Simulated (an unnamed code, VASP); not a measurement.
# How long does r²SCAN take for CsMgF3?

The system is a crystal of composition CsMgF3. A relaxation of cell and atoms at the r²SCAN+rVV10 level (10 atoms, 8×8×4 k mesh) took 3.0 min in the unnamed code, on 4 threads of an AMD EPYC (Zen 3).

Starting cell: 10 atoms, space group Cmcm, edges of 6.318, 6.318 and 7.834 Å, angles of 90°, 90° and 149.9°, 15.68 Å³ per atom. Relaxation of cell and atoms, run with the unnamed code. Settings: plane waves to 500 eV with PAW; an 8×8×4 k mesh; no spin polarisation. r²SCAN+rVV10 took 3.0 min on 4 threads of an AMD EPYC (Zen 3). Result: relaxed volume 15.58 Å³/atom, gap 7.26 eV.

The cell is the same as at the start above. Single point with forces and stress, run with VASP 6.6.1. Settings: plane waves to 600 eV with PAW (Cs_sv, F, Mg); a 6×6×4 k mesh; no spin polarisation; PBEsol, with 1 MPI rank on an Intel Xeon. Result: gap 6.33 eV, pressure −0.3 GPa, largest force 0.033 eV/Å.

The r²SCAN+rVV10 run was launched with `dft run input.yaml --threads 4 --pin off --max-ram 4608MiB --backend cpu --events-out ev --progress --plain --runs-dir out`.

Each time is the wall time of a single run on a shared host, where other jobs can slow it. The unnamed code was a development build of December 2026, and later builds may differ in speed. Gaps are read on the k mesh, which can miss the band edges. Results belong to these settings; their convergence is not shown here.
